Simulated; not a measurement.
# What PBE and PBE0 cost for Li3Al2

Li3Al2 has 5 atoms, and is taken here with a charge of +1 and with spin multiplicity 3, which need not be its ground state. A run at the PBE0-D4/def2-TZVP level (116 basis functions) took 2.2 s, on 4 threads of an Arm Neoverse V1.

Neighbour distances: Al–Al 2.48 Å, Li–Al 2.69 to 2.76 Å. Single points, run with an electronic-structure code. Settings: def2-TZVP (116 functions); unrestricted; no search from other starts. Each run used 4 threads of an Arm Neoverse V1.
- PBE-D4 (started from an earlier run): 1.6 s; energy −506.89071 hartree
- r²SCAN-D4 (started from an earlier run): 4.0 s; energy −507.15405 hartree
- PBE0-D4: 2.2 s; energy −506.94311 hartree

No ratio to PBE-D4 is drawn for r²SCAN-D4 or PBE0-D4, because of different settings or a start from an earlier run.

The PBE0-D4 run was launched with `dft run in.yaml --threads 4 --pin off --events-out ev --progress --plain --max-ram 3916MiB`.

Times are wall-clock times, each measured once on a host shared with other jobs, which makes it rough. The program was a development build of December 2026, and later builds may differ in speed. Results belong to these settings; their convergence is not shown here.
